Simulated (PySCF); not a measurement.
# C3H10AsB at 2 levels of theory: results, times and hardware

C3H10AsB (SMILES [BH3-][AsH2+]CC=C) has 15 atoms, and is taken here as neutral and with spin multiplicity 1. A TDDFT calculation at the PBE0/def2-SVPD level (198 basis functions) finished in 20 s in PySCF, on 1 thread of an Arm Neoverse V2. Every run below took under a minute.

Neighbour distances include: C–As 1.98 Å, B–As 2.06 Å, C–C 1.32 to 1.49 Å, As–H 1.49 Å. TDDFT calculations with polarisability, computed with PySCF 2.14.0 (with in-house routines). Settings: def2-SVPD (198 functions); density fitting. Each run used 1 thread of an Arm Neoverse V2.
- PBE0 (6 singlets and 2 triplets): 20 s; lowest singlet excitation 6.49 eV, HOMO–LUMO gap 7.14 eV
- ωB97X (6 singlets; Tamm–Dancoff; continuum solvent, dimethylsulfoxide): 22 s; lowest singlet excitation 7.08 eV, HOMO–LUMO gap 11.62 eV

No ratio is drawn from the two times, since the runs differ in settings.

Each time is the wall time of a single run on a host shared with other jobs, which makes it rough. Results belong to these settings; their convergence is not shown here.
